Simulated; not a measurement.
# Li2Si2: results and run times by method

Li2Si2 has 4 atoms, and is taken here with a charge of +1 and with spin multiplicity 2. A run at the CCSD(T)/def2-TZVPP level (122 basis functions) took 10 s, on 4 threads of an Arm Neoverse V1, building on an earlier run.

Neighbour distances: Si–Si 2.17 Å, Li–Si 2.53 to 2.80 Å. Single points, computed with an electronic-structure code. Settings: unrestricted; no search from other starts; started from an earlier run. Each one ran with 4 threads of an Arm Neoverse V1.

| Method | Basis | Energy (hartree) | Correlation energy (hartree) | Wall time | Notes |
| --- | --- | --- | --- | --- | --- |
| LDA | def2-TZVP (102 functions) | −591.20656 | – | 0.60 s |  |
| PBE-D4 | def2-TZVP (102 functions) | −593.45248 | – | 1.5 s | also forces |
| r²SCAN-D4 | def2-TZVP (102 functions) | −593.72309 | – | 3.1 s |  |
| PBE0-D4 | def2-TZVP (102 functions) | −593.50751 | – | 1.1 s |  |
| ωB97M-V | def2-TZVP (102 functions) | −593.73146 | – | 13 s |  |
| CCSD(T) | def2-TZVPP (122 functions) | −592.85990 | −0.30759 | 10 s | 10 frozen orbitals |

No ratio to PBE-D4/def2-TZVP is drawn for the higher levels, since the runs differ in settings. ⟨S²⟩ of the unrestricted determinant reaches 1.12, against 0.75 for a pure spin state. The T1 diagnostic reaches 0.065, so coupled cluster is less dependable here than usual.

The CCSD(T)/def2-TZVPP run was launched with `dft run in.yaml --threads 4 --pin off --events-out ev --progress --plain --max-ram 3916MiB`.

Times are wall-clock times, each measured once on a shared host, where other jobs can slow it. The times of the program are those of a development build of December 2026. The results hold for the settings shown, and need not be converged.
